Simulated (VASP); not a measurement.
# CoTlF3 at 2 levels of theory: results, times and hardware

The system is a crystal of composition CoTlF3. A run at the r²SCAN+U level (5 atoms, 8×8×8 k mesh) finished in 21 min in VASP, with 1 MPI rank on an AMD EPYC (Zen 3).

Cell: 5 atoms, space group Pm-3m, edges of 4.200 Å, angles of 90°, 14.82 Å³ per atom. Single points with populations, computed with VASP 6.6.1. Settings: an 8×8×8 k mesh; spin-polarised.
- PBE+U (plane waves to 600 eV with PAW (Co, F, Tl_d); U = 3 eV on Co): 1.7 min with 1 MPI rank on an Intel Xeon Platinum 8559C (Emerald Rapids); no gap, pressure −1.3 GPa, net moment 3.00 μB
- r²SCAN+U (plane waves to 660 eV with PAW (Co, F, Tl_d); U = 2 eV on Co): 21 min with 1 MPI rank on an AMD EPYC (Zen 3); no gap, pressure −5.2 GPa, net moment 3.00 μB

No cost ratio is given, since the runs differ in hardware and settings. The time of r²SCAN+U includes a first step with PBE, which took 5.0 min.

Each step of the r²SCAN+U run was launched with `mpirun -np 1 vasp_std > vasp.out`.

Times are wall-clock times, each measured once on a host shared with other jobs, which makes it rough. Results belong to these settings; their convergence is not shown here.
